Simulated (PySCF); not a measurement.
# Timings for C4H12N2: BP86, PBE0 and more

C4H12N2 (SMILES CC(CN)CN) has 18 atoms, and is taken here as neutral and with spin multiplicity 1. An NMR calculation at the PBE0/pcSseg-1 level (162 basis functions) needed 18 s in PySCF, on 1 thread of an Arm Neoverse V1. Every run below took under a minute.

Neighbour distances: C–N 1.45 to 1.46 Å, C–C 1.53 to 1.54 Å, N–H 1.01 to 1.02 Å, C–H 1.09 to 1.10 Å. NMR calculations, computed with PySCF 2.14.0 (with in-house routines). Settings: density fitting.

| Method | Basis | Mean C shielding (ppm) | Mean H shielding (ppm) | HOMO–LUMO gap (eV) | Wall time | Hardware | Notes |
| --- | --- | --- | --- | --- | --- | --- | --- |
| BP86 | def2-SVP (144 functions) | 150.6 | 30.37 | 6.14 | 18 s | 1 thread, Arm Neoverse V1 | continuum solvent, acetone; also field gradients |
| PBE0 | pcSseg-1 (162 functions) | 144.3 | 30.34 | 7.96 | 18 s | 1 thread, Arm Neoverse V1 | also field gradients |
| ωB97X | pcSseg-1 (162 functions) | 147.9 | 30.46 | 12.51 | 21 s | 1 thread, Arm Neoverse V2 |  |

No ratio to BP86/def2-SVP is drawn for PBE0/pcSseg-1 or ωB97X/pcSseg-1, since the runs differ in hardware or settings.

Each time is the wall time of a single run on a shared host, where other jobs can slow it. The results hold for the settings shown, and need not be converged.
